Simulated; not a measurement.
# The cost of calculations on CHAlNSe

CHAlNSe (SMILES [AlH+][C]#[N+][Se-]) has 5 atoms, and is taken here with a charge of +1 and with spin multiplicity 1. A run at the r²SCAN-D4/def2-SVP level (83 basis functions) took 1.2 s, on 1 thread of an Intel Xeon 6975P-C (Granite Rapids). Every run below took under ten seconds.

Neighbour distances: N–Se 1.62 Å, Al–C 1.90 Å, C–N 1.22 Å, Al–H 1.54 Å. Single points, computed with an electronic-structure code. Each run used 1 thread of an Intel Xeon 6975P-C (Granite Rapids).
- r²SCAN-D4 (def2-SVP, 83 functions; no search from other starts): 1.2 s; energy −2736.56341 hartree, HOMO–LUMO gap 2.46 eV
- HF (STO-3G, 38 functions): 0.22 s; energy −2704.02840 hartree

No ratio is drawn from the two times, since the runs differ in settings.

The r²SCAN-D4/def2-SVP run was launched with `dft run input.yaml --threads 1 --pin off --max-ram 2610MiB --events-out events.jsonl --progress --plain --runs-dir runs`.

Each time is the wall time of a single run on a host shared with other jobs, which makes it rough. The times of the program are those of a development build of December 2026. Unless noted, its times include a search for a lower state from other starts. The results hold for the settings shown, and need not be converged.
